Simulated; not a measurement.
# FeIn26P27: results and run times by method

The system is a supercell of composition FeIn26P27 with a charge of +1 per cell. A run at the HSE06 level (54 atoms, 1×1×1 shifted k mesh) took 39 s, on one NVIDIA H100 GPU and 2 threads of an AMD EPYC 7R13 (Zen 3), building on an earlier run. Every run below took under a minute.

Cell: 54 atoms, edges of 12.533 Å, angles of 60°, 25.78 Å³ per atom. Single points with forces, computed with an electronic-structure code. Settings: no spin polarisation. Each one ran with one NVIDIA H100 GPU and 2 threads of an AMD EPYC 7R13 (Zen 3).

| Method | Basis | k mesh | Gap (eV) | Largest force (eV/Å) | Wall time | Notes |
| --- | --- | --- | --- | --- | --- | --- |
| PBE | PAW (an earlier set), 420 eV | 2×2×2 shifted | 0.31 | 0.013 | 15 s | started from an earlier run; also populations and analysis of states |
| r²SCAN | PAW (an earlier set), 500 eV | 2×2×2 shifted | 0.52 | 0.141 | 16 s |  |
| HSE06 | PAW (an earlier set), 420 eV | 1×1×1 shifted | – | 0.302 | 39 s | started from an earlier run; also populations and analysis of states |

No ratio to PBE is drawn for r²SCAN or HSE06, since the runs differ in settings. At one k point in this cell, the results of HSE06 may be off.

Times are wall-clock times, each measured once on a host shared with other jobs, which makes it rough. Other jobs may have used the GPU too. The program was a development build of December 2026, and later builds may differ in speed. Gaps lie between the cell's highest filled and lowest empty level on the k mesh. Results belong to these settings; their convergence is not shown here.
